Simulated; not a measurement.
Timings for C3H5In: HF and r²SCAN

C3H5In (SMILES C=[C](C)[In]) has 9 atoms, and is taken here as neutral and with spin multiplicity 1. A run at the r²SCAN-D4/def2-SVP level (93 basis functions) needed 2.9 s, on 2 threads of an Intel Xeon at 2.5 GHz (Skylake/Cascade Lake).

Neighbour distances: In–C 2.31 Å, C–C 1.34 to 1.51 Å, C–H 1.09 Å. Single points, computed with an electronic-structure code. Each one ran with 2 threads of an Intel Xeon at 2.5 GHz (Skylake/Cascade Lake).

Method     Basis                    Energy (hartree)  HOMO–LUMO gap (eV)  Wall time  Notes
r²SCAN-D4  def2-SVP (93 functions)  −307.32906        2.76                2.9 s      no search from other starts; core potential
HF         STO-3G (47 functions)    −5797.91027       –                   0.98 s

No cost ratio is given, since the runs differ in settings.

The r²SCAN-D4/def2-SVP run was launched with:
    dft run input.yaml --threads 2 --pin off --max-ram 4350MiB --events-out events.jsonl --progress --plain --runs-dir runs

Times are wall-clock times, each measured once on a shared host, where other jobs can slow it. The times of the program are those of a development build of December 2026. Unless noted, its times include a search for a lower state from other starts. Results belong to these settings; their convergence is not shown here.
